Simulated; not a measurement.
The cost of calculations on C2H2F2I

C2H2F2I (SMILES FC(F)[CH]I) has 7 atoms, and is taken here as neutral and with spin multiplicity 2. A run at the MP2/def2-TZVPP level (202 basis functions) took 8.7 s, on 2 threads of an Arm Neoverse V1. Every run below took under a minute.

Neighbour distances: C–I 2.06 Å, C–F 1.36 to 1.37 Å, C–C 1.49 Å, C–H 1.09 to 1.11 Å. Single points, computed with an electronic-structure code. Settings: unrestricted; core potential. Each one ran with 2 threads of an Arm Neoverse V1.

Method   Basis                       Energy (hartree)  Correlation energy (hartree)  Dipole (D)  Wall time  Notes
PBE0     def2-TZVPD (231 functions)  −574.59844        –                             2.04        13 s       also forces
MP2      def2-TZVPP (202 functions)  −573.79697        −1.29230                      –           8.7 s      8 frozen orbitals
CCSD(T)  def2-SVP (92 functions)     −572.93434        −0.78001                      –           46 s       8 frozen orbitals

No ratio to PBE0/def2-TZVPD is drawn for MP2/def2-TZVPP or CCSD(T)/def2-SVP, since the runs differ in settings.

Another geometry was used too. Neighbour distances: C–I 2.05 Å, C–F 1.36 to 1.37 Å, C–C 1.47 Å, C–H 1.07 to 1.10 Å. Single point, run with an electronic-structure code. Settings: def2-SVP (92 functions); unrestricted; no search from other starts; core potential. r²SCAN-D4 took 3.6 s on 2 threads of an Arm Neoverse V1. Result: energy −574.50920 hartree.

The MP2/def2-TZVPP run was launched with:
    dft run input.yaml --threads 2 --pin off --max-ram 4350MiB --events-out events.jsonl --progress --plain --runs-dir runs

Each time is the wall time of a single run on a host shared with other jobs, which makes it rough. The times of the program are those of a development build of December 2026. Unless noted, its times include a search for a lower state from other starts. The results hold for the settings shown, and need not be converged.
